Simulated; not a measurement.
# What PBE and CCSD(T) cost for C5H4O3

C5H4O3 has 12 atoms, and is taken here with a charge of +1 and with spin multiplicity 2. A run at the CCSD(T)/def2-TZVPP level (304 basis functions) took 40 s, on one NVIDIA H100 GPU and 2 threads of an AMD EPYC 7R13 (Zen 3). Every run below took under a minute.

Neighbour distances: C–O 1.19 to 1.39 Å, C–C 1.33 to 1.49 Å, C–H 1.08 to 1.09 Å. Single points, computed with an electronic-structure code. Settings: unrestricted. Each one ran with one NVIDIA H100 GPU and 2 threads of an AMD EPYC 7R13 (Zen 3).

| Method | Basis | Energy (hartree) | Correlation energy (hartree) | Wall time | Notes |
| --- | --- | --- | --- | --- | --- |
| PBE-D4 | def2-TZVPP (304 functions) | −417.96159 | – | 22 s |  |
| r²SCAN-D4 | def2-TZVPP (304 functions) | −418.20103 | – | 21 s |  |
| B3LYP-D4 | def2-TZVPP (304 functions) | −418.41576 | – | 11 s |  |
| PBE0-D4 | def2-TZVPP (304 functions) | −417.94166 | – | 9.5 s |  |
| ωB97M-V | def2-TZVPP (304 functions) | −418.25868 | – | 17 s |  |
| B2PLYP | def2-TZVPP (304 functions) | −418.07750 | – | 14 s | 8 frozen orbitals |
| MP2 | def2-QZVPP (576 functions) | −417.58656 | −1.48416 | 27 s | 8 frozen orbitals |
| CCSD(T) | def2-TZVPP (304 functions) | −417.57786 | −1.49352 | 40 s | 8 frozen orbitals |

No ratio to PBE-D4/def2-TZVPP is drawn for the higher levels, because of different settings or searches for a lower state.

The CCSD(T)/def2-TZVPP run was launched with `dft run in.yaml --threads 2 --pin off --events-out ev --progress --plain --max-ram 32768MiB --backend cuda --devices 0, --max-vram 18GiB`.

Times are wall-clock times, each measured once on a shared host, where other jobs can slow it. Other jobs may have used the GPU too. The program was a development build of December 2026, and later builds may differ in speed. Unless noted, its times include a search for a lower state from other starts. The results hold for the settings shown, and need not be converged.
